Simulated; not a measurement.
# Li8Nb8O25 at 3 levels of theory: results, times and hardware

The system is a supercell of composition Li8Nb8O25. A run at the HSE06 level (41 atoms, 1×1×1 shifted k mesh) needed 23 s, on 8 threads of an Intel Xeon 6975P-C (Granite Rapids), building on an earlier run. Every run below took under a minute.

Cell: 41 atoms, edges of 5.550, 11.101 and 11.101 Å, angles of 55.7°, 10.63 Å³ per atom. Single points with forces, computed with an electronic-structure code. Settings: a 1×1×1 shifted k mesh; no spin polarisation. Each one ran with 8 threads of an Intel Xeon 6975P-C (Granite Rapids).
- PBE (plane waves to 550 eV with PAW (an earlier set)): 3.0 s; gap 3.12 eV, largest force 0.040 eV/Å
- r²SCAN (plane waves to 500 eV with PAW (an earlier set)): 3.5 s; gap 3.52 eV, largest force 0.350 eV/Å
- HSE06 (plane waves to 420 eV with PAW (an earlier set); started from an earlier run; also populations and analysis of states): 23 s; gap 4.71 eV, largest force 1.087 eV/Å

No ratio to PBE is drawn for r²SCAN or HSE06, since the runs differ in settings.

The HSE06 run was launched with `dft run input.yaml --threads 8 --pin off --max-ram 18841MiB --backend cpu --events-out ev --progress --plain --runs-dir out`.

Times are wall-clock times, each measured once on a shared host, where other jobs can slow it. The program was a development build of December 2026, and later builds may differ in speed. Gaps lie between the cell's highest filled and lowest empty level on the k mesh. The 1×1×1 mesh is coarse, and a denser one would cost more. The results hold for the settings shown, and need not be converged.
